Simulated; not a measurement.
# CdGe2O5: results and run times by method

The system is a periodic cell of composition CdGe2O5. A run at the HSE06 level (16 atoms, 4×4×2 k mesh) took 3.0 min, on one NVIDIA H100 GPU and 2 threads of an AMD EPYC 7R13 (Zen 3). Every run below took under five minutes.

Cell: 16 atoms, space group P-1, edges of 5.347, 5.537 and 6.925 Å, angles of 105.4°, 102.1° and 106.9°, 11.24 Å³ per atom. Single points with forces, stress and bands on a path, run with an electronic-structure code. Settings: no spin polarisation. Each run used one NVIDIA H100 GPU and 2 threads of an AMD EPYC 7R13 (Zen 3).
- PBE (plane waves to 420 eV with PAW; 6×6×4 mesh): 39 s; gap 1.83 eV, pressure 8.1 GPa, largest force 0.395 eV/Å
- r²SCAN (plane waves to 500 eV with PAW; 6×6×4 mesh; also fields on a grid): 71 s; gap 2.45 eV, pressure 0.0 GPa, largest force 0.004 eV/Å
- HSE06 (plane waves to 420 eV with PAW; 4×4×2 mesh; also fields on a grid): 3.0 min; gap 3.61 eV, pressure −0.3 GPa, largest force 0.145 eV/Å
- PBE0 (plane waves to 420 eV with PAW; 4×4×2 mesh): 3.1 min; gap 4.33 eV, pressure −0.5 GPa, largest force 0.144 eV/Å

No ratio to PBE is drawn for r²SCAN, HSE06 or PBE0, since the runs differ in settings.

Starting cell: 16 atoms, space group P-1, edges of 5.449, 5.602 and 7.059 Å, angles of 105.4°, 103.1° and 106°, 11.81 Å³ per atom. Relaxation of cell and atoms, run with an electronic-structure code. Settings: plane waves to 500 eV with PAW; a 6×6×4 k mesh; no spin polarisation. r²SCAN took 2.9 min on one NVIDIA H100 GPU and 2 threads of an AMD EPYC 7R13 (Zen 3). Result: relaxed volume 11.24 Å³/atom, gap 2.45 eV.

Each time is the wall time of a single run on a shared host, where other jobs can slow it. Other jobs may have used the GPU too. The times of the program are those of a development build of December 2026. Gaps are read on the k mesh, which can miss the band edges. Results belong to these settings; their convergence is not shown here.
